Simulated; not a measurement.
# What PBE and B3LYP cost for C2H5BO

C2H5BO has 9 atoms, and is taken here as neutral and with spin multiplicity 1. A run at the B3LYP-D4/def2-TZVPP level (194 basis functions) needed 2.5 s, on 2 threads of an Intel Xeon Platinum 8223CL.

Neighbour distances include: C–O 1.30 Å, B–O 1.28 Å, C–C 1.47 Å, C–H 1.08 to 1.10 Å. Single points, computed with an electronic-structure code. Settings: def2-TZVPP (194 functions). Hardware for each run: 2 threads of an Intel Xeon Platinum 8223CL.

| Method | Energy (hartree) | HOMO–LUMO gap (eV) | Wall time |
| --- | --- | --- | --- |
| PBE-D4 | −179.03783 | – | 1.9 s |
| r²SCAN-D4 | −179.15399 | – | 3.0 s |
| B3LYP-D4 | −179.27642 | – | 2.5 s |
| PBE0-D4 | −179.03910 | 3.34 | 2.4 s |
| ωB97M-V | −179.16224 | – | 7.0 s |

At the same numerical settings on the same kind of machine, r²SCAN-D4 took about 1.6 times as long as PBE-D4, and ωB97M-V about 3.7 times.

The B3LYP-D4 run was launched with `dft run in.yaml --threads 2 --pin off --events-out ev --progress --plain --max-ram 4352MiB`.

Each time is the wall time of a single run on a shared host, where other jobs can slow it. The program was a development build of December 2026, and later builds may differ in speed. Unless noted, its times include a search for a lower state from other starts. Results belong to these settings; their convergence is not shown here.
